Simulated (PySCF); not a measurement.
# What BP86 and TPSSh cost for C2H6BFN

C2H6BFN has 11 atoms, and is taken here with a charge of +1 and with spin multiplicity 1. A run at the TPSSh/cc-pVDZ level (100 basis functions) finished in 41 s in PySCF, on 1 thread of an Arm Neoverse V2. Every run below took under a minute.

Neighbour distances include: C–F 1.37 Å, B–N 1.40 Å, C–C 1.48 Å, B–C 1.52 Å. Single points, computed with PySCF 2.14.0.

| Method | Basis | Energy (hartree) | HOMO–LUMO gap (eV) | Wall time | Hardware | Notes |
| --- | --- | --- | --- | --- | --- | --- |
| BP86 | def2-SVP (100 functions) | −258.74935 | 2.17 | 26 s | 1 thread, Arm Neoverse V1 | density fitting |
| TPSSh | cc-pVDZ (100 functions) | −258.97997 | 3.13 | 41 s | 1 thread, Arm Neoverse V2 |  |

No cost ratio is given, since the runs differ in hardware and settings.

The TPSSh/cc-pVDZ run was launched with `OMP_NUM_THREADS=1 python input.py`.

Each time is the wall time of a single run on a shared host, where other jobs can slow it. Results belong to these settings; their convergence is not shown here.
